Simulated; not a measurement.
# The cost of calculations on C11H24

C11H24 has 35 atoms, and is taken here with a charge of −1 and with spin multiplicity 2. A run at the PBE0-D4/def2-SVP level (274 basis functions) needed 33 s, on 4 threads of an Arm Neoverse V2. Every run below took under a minute.

Neighbour distances: C–C 1.53 to 1.54 Å, C–H 1.11 to 1.12 Å. Single points, run with an electronic-structure code. Settings: def2-SVP (274 functions); unrestricted; no search from other starts. Each run used 4 threads of an Arm Neoverse V2.
- PBE-D4 (started from an earlier run): 13 s; energy −432.64215 hartree
- PBE0-D4: 33 s; energy −432.72466 hartree
- r²SCAN0-D4 (started from an earlier run): 52 s; energy −432.92435 hartree

No ratio to PBE-D4 is drawn for PBE0-D4 or r²SCAN0-D4, because of different settings or a start from an earlier run. The highest filled level lies above zero in at least one run, where the extra charge is then held only by the finite basis.

The PBE0-D4 run was launched with `dft run in.yaml --threads 4 --pin off --events-out ev --progress --plain --max-ram 6963MiB`.

Each time is the wall time of a single run on a shared host, where other jobs can slow it. The program was a development build of December 2026, and later builds may differ in speed. Results belong to these settings; their convergence is not shown here.
